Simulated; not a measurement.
# C3H5FOS: results and run times by method

C3H5FOS (SMILES FC1(S)CCO1) has 11 atoms, and is taken here as neutral and with spin multiplicity 1. A run at the CCSD(T)/def2-TZVPP level (267 basis functions) took 4.5 min, on 4 threads of an Arm Neoverse V2. Every run below took under five minutes.

Neighbour distances include: C–S 1.81 Å, C–F 1.36 Å, C–O 1.40 to 1.44 Å, C–C 1.52 to 1.53 Å. Single points, computed with an electronic-structure code. Each run used 4 threads of an Arm Neoverse V2.

| Method | Basis | Energy (hartree) | Correlation energy (hartree) | HOMO–LUMO gap (eV) | Dipole (D) | Wall time | Notes |
| --- | --- | --- | --- | --- | --- | --- | --- |
| LDA | def2-TZVPP (267 functions) | −687.07275 | – | 5.15 | – | 1.3 s |  |
| BLYP-D4 | def2-TZVPP (267 functions) | −690.62438 | – | 5.15 | – | 2.3 s |  |
| B97M-V | def2-TZVPP (267 functions) | −690.52821 | – | 5.84 | – | 9.5 s |  |
| r²SCAN-D4 | def2-TZVPP (267 functions) | −690.51333 | – | 5.79 | 2.17 | 5.5 s | also forces |
| BHLYP-D4 | def2-TZVPP (267 functions) | −690.54125 | – | 9.70 | – | 3.5 s |  |
| HSE06-D4 | def2-TZVPP (267 functions) | −690.21947 | – | 6.76 | – | 3.5 s |  |
| PBE0-D4 | def2-TZVPP (267 functions) | −690.24136 | – | 7.55 | – | 3.3 s |  |
| B2PLYP | def2-TZVPP (267 functions) | −690.34793 | – | – | – | 6.5 s | 10 frozen orbitals |
| MP2 | def2-QZVPP (505 functions) | −689.70673 | −1.24382 | – | – | 27 s | 10 frozen orbitals |
| RPA@PBE | def2-TZVPP (267 functions) | −690.19459 | −1.82848 | – | – | 6.5 s | 10 frozen orbitals |
| CCSD(T) | def2-TZVPP (267 functions) | −689.67912 | −1.24027 | – | – | 4.5 min | 10 frozen orbitals |

With matching settings and hardware, B2PLYP/def2-TZVPP took about 5.0 times as long as LDA/def2-TZVPP, RPA@PBE/def2-TZVPP about 5.0 times and CCSD(T)/def2-TZVPP about 210 times. No ratio to LDA/def2-TZVPP is drawn for r²SCAN-D4/def2-TZVPP or MP2/def2-QZVPP, since the runs differ in settings.

The CCSD(T)/def2-TZVPP run was launched with `dft run in.yaml --threads 4 --pin off --events-out ev --progress --plain --max-ram 10444MiB`.

Times are wall-clock times, each measured once on a host shared with other jobs, which makes it rough. The program was a development build of December 2026, and later builds may differ in speed. Unless noted, its times include a search for a lower state from other starts. Results belong to these settings; their convergence is not shown here.
